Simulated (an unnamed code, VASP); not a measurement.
What PBE and G₀W₀@PBE cost for WS2

The system is a crystal of composition WS2. A run at the G₀W₀@PBE level (3 atoms, 6×6×6 k mesh) took 2.4 min in the unnamed code, on one NVIDIA H100 GPU and 2 threads of an AMD EPYC 7R13 (Zen 3).

Cell: 3 atoms, space group R3m, edges of 6.501 Å, angles of 28.2°, 18.11 Å³ per atom. Single points, computed with the unnamed code. Settings: no spin polarisation.

Method      Basis        k mesh    Gap (eV)  Pressure (GPa)  Largest force (eV/Å)  Wall time  Hardware                                            Notes
PBE         PAW, 420 eV  10×10×10  1.13      3.3             0.194                 16 s       2 threads, Arm Neoverse N1                          also forces, stress, bands on a path and fields on a grid
r²SCAN      PAW, 500 eV  10×10×10  1.24      1.2             0.054                 25 s       2 threads, Arm Neoverse N1                          also forces, stress and bands on a path
HSE06       PAW, 420 eV  6×6×6     1.61      −1.2            0.288                 53 s       1 × NVIDIA H100 + 2 threads, AMD EPYC 7R13 (Zen 3)  also forces, stress and bands on a path
PBE0        PAW, 420 eV  6×6×6     2.27      −1.2            0.273                 4.7 min    2 threads, Arm Neoverse N1                          also forces, stress and bands on a path
G₀W₀@HSE06  PAW, 420 eV  6×6×6     1.69      –               –                     2.0 min    1 × NVIDIA H100 + 2 threads, AMD EPYC 7R13 (Zen 3)  298 empty bands; screening to 180 eV; contour deformation
G₀W₀@PBE    PAW, 420 eV  6×6×6     1.50      –               –                     2.4 min    1 × NVIDIA H100 + 2 threads, AMD EPYC 7R13 (Zen 3)  578 empty bands; screening to 260 eV; contour deformation
G₀W₀@PBE0   PAW, 420 eV  6×6×6     1.82      –               –                     4.8 min    1 × NVIDIA H100 + 2 threads, AMD EPYC 7R13 (Zen 3)  298 empty bands; screening to 180 eV; contour deformation

No ratio to PBE is drawn for the higher levels, since the runs differ in hardware or settings. The 1.69 eV of G₀W₀@HSE06 is a quasiparticle gap; its starting point has 1.61 eV.

Starting cell: 3 atoms, space group R3m, edges of 6.427 Å, angles of 28.4°, 17.74 Å³ per atom. Relaxations of cell and atoms, computed with the unnamed code. Settings: no spin polarisation.

Method  Basis        k mesh    Relaxed volume (Å³/atom)  Gap (eV)  Wall time  Hardware
PBE     PAW, 420 eV  6×6×6     20.54                     1.51      4.1 s      8 threads, AMD EPYC 7R43 (Zen 3)
r²SCAN  PAW, 500 eV  12×12×12  19.13                     1.37      90 s       1 thread, AMD EPYC 9R45 (Zen 5)
HSE06   PAW, 420 eV  6×6×6     20.98                     2.19      4.4 min    1 × NVIDIA H100 + 2 threads, AMD EPYC 7R13 (Zen 3)

No ratio to PBE is drawn for r²SCAN or HSE06, since the runs differ in hardware and settings. The cell relaxes to 20.98 Å³ per atom with HSE06, against 20.54 with PBE.

Cell: 3 atoms, space group R3m, edges of 6.501 Å, angles of 28.2°, 18.11 Å³ per atom. Single points, run with VASP 6.6.1. Settings: no spin polarisation.

Method       Basis                        k mesh  Gap (eV)  Pressure (GPa)  Largest force (eV/Å)  Hardware                                                 Notes
PBE          PAW (S, W_sv), 520 eV        6×6×6   1.09      3.2             0.202                 1 MPI rank, Intel Xeon 6975P-C (Granite Rapids)          also forces, stress and fields on a grid
r²SCAN       PAW (S, W_sv), 520 eV        6×6×6   1.20      1.4             0.025                 1 MPI rank, Intel Xeon 6975P-C (Granite Rapids)          also forces, stress and fields on a grid
HSE06        PAW (S, W_sv), 520 eV        4×4×4   1.98      −2.1            0.416                 1 MPI rank, AMD EPYC 9R45 (Zen 5)                        also forces and stress
G₀W₀@r²SCAN  PAW (S_GW, W_sv_GW), 500 eV  4×4×4   1.87      –               –                     1 MPI rank, Intel Xeon Platinum 8488C (Sapphire Rapids)  155 bands; screening to 60 eV; PRECFOCK = Fast

From PBE to r²SCAN the gap goes from 1.09 to 1.20 eV. The 1.87 eV of G₀W₀@r²SCAN is a quasiparticle gap; its starting point has 1.52 eV.

Each step of the G₀W₀@r²SCAN run was launched with:
    mpirun -np 1 vasp_std > vasp.out

Each time is the wall time of a single run on a shared host, where other jobs can slow it. Other jobs may have used the GPU too. The unnamed code was a development build of December 2026, and later builds may differ in speed. Gaps are read on the k mesh, which can miss the band edges. Results belong to these settings; their convergence is not shown here.
